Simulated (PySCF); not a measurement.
# How long does M06-2X take for CHClF2K?

CHClF2K has 6 atoms, and is taken here with a charge of +1 and with spin multiplicity 1. A run at the M06-2X/def2-TZVPD level (208 basis functions) took 15 s in PySCF, on 1 thread of an Arm Neoverse V1. Every run below took under a minute.

Neighbour distances include: K–Cl 3.51 Å, K–F 2.82 to 3.02 Å, K–C 3.28 Å, C–Cl 1.76 Å. Single points, run with PySCF 2.14.0 (with in-house routines). Settings: density fitting. Each one ran with 1 thread of an Arm Neoverse V1.
- M06-2X (def2-TZVPD, 208 functions): 15 s; energy −1298.36820 hartree, HOMO–LUMO gap 10.49 eV
- ωB97X-D3(BJ) (def2-TZVP, 169 functions): 5.7 s; energy −1298.50724 hartree, HOMO–LUMO gap 12.79 eV

No cost ratio is given, since the runs differ in settings.

Each time is the wall time of a single run on a host shared with other jobs, which makes it rough. The results hold for the settings shown, and need not be converged.
